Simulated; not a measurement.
# C2H2FN at 8 levels of theory: results, times and hardware

C2H2FN has 6 atoms, and is taken here with a charge of +1 and with spin multiplicity 2. A run at the CCSD(T)/def2-TZVPP level (152 basis functions) finished in 1.7 min, on 2 threads of an Arm Neoverse V1.

Neighbour distances: C–F 1.36 Å, C–N 1.26 to 1.47 Å, C–C 1.42 Å, C–H 1.08 Å. Single points, computed with an electronic-structure code. Settings: unrestricted. Each one ran with 2 threads of an Arm Neoverse V1.

| Method | Basis | Energy (hartree) | Correlation energy (hartree) | Wall time | Notes |
| --- | --- | --- | --- | --- | --- |
| PBE-D4 | def2-TZVPP (152 functions) | −231.38292 | – | 2.3 s |  |
| r²SCAN-D4 | def2-TZVPP (152 functions) | −231.51237 | – | 5.5 s |  |
| B3LYP-D4 | def2-TZVPP (152 functions) | −231.62547 | – | 3.1 s |  |
| PBE0-D4 | def2-TZVPP (152 functions) | −231.37491 | – | 3.1 s |  |
| ωB97M-V | def2-TZVPP (152 functions) | −231.55157 | – | 12 s |  |
| B2PLYP | def2-TZVPP (152 functions) | −231.46092 | – | 6.5 s | 4 frozen orbitals |
| MP2 | def2-QZVPP (288 functions) | −231.20078 | −0.76388 | 23 s | 4 frozen orbitals |
| CCSD(T) | def2-TZVPP (152 functions) | −231.19572 | −0.76884 | 1.7 min | 4 frozen orbitals |

No ratio to PBE-D4/def2-TZVPP is drawn for the higher levels, because of different settings or searches for a lower state.

The CCSD(T)/def2-TZVPP run was launched with `dft run in.yaml --threads 2 --pin off --events-out ev --progress --plain --max-ram 4352MiB`.

Times are wall-clock times, each measured once on a shared host, where other jobs can slow it. The times of the program are those of a development build of December 2026. Unless noted, its times include a search for a lower state from other starts. The results hold for the settings shown, and need not be converged.
